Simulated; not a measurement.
# The cost of calculations on GaAlBSiH4Cl

GaAlBSiH4Cl has 9 atoms, and is taken here as neutral and with spin multiplicity 1. A run at the r²SCAN-D4/def2-SVP level (120 basis functions) needed 2.8 s, on 2 threads of an Intel Xeon Platinum 8375C (Ice Lake). Every run below took under ten seconds.

Neighbour distances include: Ga–Cl 2.17 Å, Ga–Al 2.80 Å, Al–Si 2.45 Å, B–Si 2.02 Å. Single points, computed with an electronic-structure code. Hardware for each run: 2 threads of an Intel Xeon Platinum 8375C (Ice Lake).
- r²SCAN-D4 (def2-SVP, 120 functions; no search from other starts): 2.8 s; energy −2943.52091 hartree, HOMO–LUMO gap 1.40 eV
- HF (STO-3G, 54 functions): 1.9 s; energy −2906.68069 hartree

No ratio is drawn from the two times, since the runs differ in settings.

The r²SCAN-D4/def2-SVP run was launched with `dft run input.yaml --threads 2 --pin off --max-ram 4350MiB --events-out events.jsonl --progress --plain --runs-dir runs`.

Times are wall-clock times, each measured once on a host shared with other jobs, which makes it rough. The times of the program are those of a development build of December 2026. Unless noted, its times include a search for a lower state from other starts. The results hold for the settings shown, and need not be converged.
